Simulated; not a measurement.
How long does r²SCAN take for C3H7KO?

C3H7KO has 12 atoms, and is taken here as neutral and with spin multiplicity 1. A run at the r²SCAN-D4/def2-SVP level (115 basis functions) finished in 2.9 s, on 2 threads of an Arm Neoverse V2. Every run below took under ten seconds.

Neighbour distances include: K–O 2.10 Å, K–C 2.50 Å, C–O 1.24 Å, C–C 1.53 Å. No bond of normal length joins C2H3KO and CH4, which come within 2.87 Å. Single points, computed with an electronic-structure code. Each run used 2 threads of an Arm Neoverse V2.

Method     Basis                     Energy (hartree)  Wall time  Notes
r²SCAN-D4  def2-SVP (115 functions)  −793.25722        2.9 s      no search from other starts
HF         STO-3G (40 functions)     −783.11323        0.18 s

No cost ratio is given, since the runs differ in settings.

The r²SCAN-D4/def2-SVP run was launched with:
    dft run input.yaml --threads 2 --pin off --max-ram 4350MiB --events-out events.jsonl --progress --plain --runs-dir runs

Each time is the wall time of a single run on a shared host, where other jobs can slow it. The times of the program are those of a development build of December 2026. Unless noted, its times include a search for a lower state from other starts. Results belong to these settings; their convergence is not shown here.
